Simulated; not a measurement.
# What HF and r²SCAN cost for SnSi2H5Cl

SnSi2H5Cl (SMILES [SiH3][Si](Cl)=[SnH2]) has 9 atoms, and is taken here as neutral and with spin multiplicity 1. A run at the r²SCAN-D4/def2-SVP level (105 basis functions) finished in 1.6 s, on 2 threads of an Intel Xeon 6975P-C (Granite Rapids). Every run below took under ten seconds.

Neighbour distances include: Sn–Si 2.61 Å, Si–Cl 2.04 Å, Si–Si 2.36 Å, Sn–H 1.80 to 1.84 Å. Single points, run with an electronic-structure code. Hardware for each run: 2 threads of an Intel Xeon 6975P-C (Granite Rapids).

| Method | Basis | Energy (hartree) | HOMO–LUMO gap (eV) | Wall time | Notes |
| --- | --- | --- | --- | --- | --- |
| r²SCAN-D4 | def2-SVP (105 functions) | −1256.13636 | 1.80 | 1.6 s | no search from other starts; core potential |
| HF | STO-3G (59 functions) | −6991.94789 | – | 0.58 s |  |

No cost ratio is given, since the runs differ in settings.

The r²SCAN-D4/def2-SVP run was launched with `dft run input.yaml --threads 2 --pin off --max-ram 4350MiB --events-out events.jsonl --progress --plain --runs-dir runs`.

Times are wall-clock times, each measured once on a host shared with other jobs, which makes it rough. The times of the program are those of a development build of December 2026. Unless noted, its times include a search for a lower state from other starts. Results belong to these settings; their convergence is not shown here.
